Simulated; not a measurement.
# Ga4F5 at 3 levels of theory: results, times and hardware

Ga4F5 has 9 atoms, and is taken here as neutral and with spin multiplicity 2. A run at the PBE0-D4/def2-TZVP level (347 basis functions) finished in 88 s, on 4 threads of an Arm Neoverse N1. Every run below took under five minutes.

Neighbour distances: Ga–F 1.72 to 2.10 Å. No bond of normal length joins Ga4F4 and F, which come within 2.24 Å. Single points, run with an electronic-structure code. Settings: def2-TZVP (347 functions); unrestricted; no search from other starts. Hardware for each run: 4 threads of an Arm Neoverse N1.

| Method | Energy (hartree) | Wall time | Notes |
| --- | --- | --- | --- |
| PBE-D4 | −8197.53668 | 32 s | started from an earlier run |
| r²SCAN-D4 | −8198.90615 | 66 s | started from an earlier run |
| PBE0-D4 | −8197.66414 | 88 s |  |

No ratio to PBE-D4 is drawn for r²SCAN-D4 or PBE0-D4, because of different settings or a start from an earlier run.

The PBE0-D4 run was launched with `dft run in.yaml --threads 4 --pin off --events-out ev --progress --plain --max-ram 6963MiB`.

Times are wall-clock times, each measured once on a host shared with other jobs, which makes it rough. The times of the program are those of a development build of December 2026. Results belong to these settings; their convergence is not shown here.
